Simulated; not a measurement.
# How long does PBE0 take for SiN2Se?

SiN2Se (SMILES [N-]=[N+]=[Si]=[Se]) has 4 atoms, and is taken here as neutral and with spin multiplicity 1. A run at the PBE0/def2-TZVPD level (174 basis functions) needed 4.5 s, on 1 thread of an Intel Xeon Platinum 8488C (Sapphire Rapids). Every run below took under ten seconds.

Neighbour distances: Si–Se 2.13 Å, Si–N 1.77 Å, N–N 1.13 Å. Single points, computed with an electronic-structure code. Hardware for each run: 1 thread of an Intel Xeon Platinum 8488C (Sapphire Rapids).
- r²SCAN-D4 (def2-SVP, 78 functions; no search from other starts): 2.5 s; energy −2799.97385 hartree
- HF (STO-3G, 37 functions): 0.26 s; energy −2766.57790 hartree

No cost ratio is given, since the runs differ in settings.

Another geometry was used too. Neighbour distances: Si–Se 2.20 Å, Si–N 1.78 Å, N–N 1.13 Å. Single point, computed with an electronic-structure code. Settings: def2-TZVPD (174 functions). PBE0 took 4.5 s on 1 thread of an Intel Xeon Platinum 8488C (Sapphire Rapids). Result: energy −2800.05577 hartree.

The PBE0/def2-TZVPD run was launched with `dft run input.yaml --threads 1 --pin off --max-ram 2610MiB --events-out events.jsonl --progress --plain --runs-dir runs`.

Times are wall-clock times, each measured once on a shared host, where other jobs can slow it. The program was a development build of December 2026, and later builds may differ in speed. Unless noted, its times include a search for a lower state from other starts. The results hold for the settings shown, and need not be converged.
